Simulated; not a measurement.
InSn22O48 at 2 levels of theory: results, times and hardware

The system is a supercell of composition InSn22O48 with a charge of −4 per cell. A run at the r²SCAN level (71 atoms, 1×1×1 k mesh) needed 6.4 s, on one NVIDIA H100 GPU and 4 threads of an AMD EPYC 7R13 (Zen 3). Every run below took under ten seconds.

Cell: 71 atoms, edges of 9.655, 9.655 and 9.714 Å, angles of 90°, 12.75 Å³ per atom. Single points with forces, computed with an electronic-structure code. Settings: spin-polarised; total moment held. Each run used one NVIDIA H100 GPU and 4 threads of an AMD EPYC 7R13 (Zen 3).

Method  Basis                         k mesh         Gap (eV)  Largest force (eV/Å)  Net moment (μB)  Wall time
PBE     PAW (an earlier set), 420 eV  1×1×1 shifted  0.09      0.103                 1.00             5.0 s
r²SCAN  PAW (an earlier set), 500 eV  1×1×1          0.24      0.563                 1.00             6.4 s

No cost ratio is given, since the runs differ in settings.

Times are wall-clock times, each measured once on a host shared with other jobs, which makes it rough. Other jobs may have used the GPU too. The program was a development build of December 2026, and later builds may differ in speed. With spin, its times can include a search for a lower state. Gaps lie between the cell's highest filled and lowest empty level on the k mesh. The results hold for the settings shown, and need not be converged.
